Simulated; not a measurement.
# What MP2 and CCSD(T) cost for C3H8LiO

C3H8LiO has 13 atoms, and is taken here with a charge of +1 and with spin multiplicity 1. A run at the CCSD(T)/def2-SVP level (105 basis functions) took 9.6 s, on 2 threads of an Arm Neoverse V1.

Neighbour distances include: C–O 1.47 Å, C–C 1.52 to 1.54 Å, Li–O 1.81 Å, Li–C 2.39 Å. Single points, run with an electronic-structure code. Each run used 2 threads of an Arm Neoverse V1.

| Method | Basis | Energy (hartree) | Correlation energy (hartree) | Wall time | Notes |
| --- | --- | --- | --- | --- | --- |
| MP2 | def2-TZVPP (255 functions) | −201.30404 | −0.80326 | 5.7 s | 4 frozen orbitals |
| CCSD(T) | def2-SVP (105 functions) | −200.97063 | −0.69328 | 9.6 s | 4 frozen orbitals |

No cost ratio is given, since the runs differ in settings.

The CCSD(T)/def2-SVP run was launched with `dft run input.yaml --threads 2 --pin off --max-ram 4350MiB --events-out events.jsonl --progress --plain --runs-dir runs`.

Each time is the wall time of a single run on a shared host, where other jobs can slow it. The times of the program are those of a development build of December 2026. Unless noted, its times include a search for a lower state from other starts. Results belong to these settings; their convergence is not shown here.
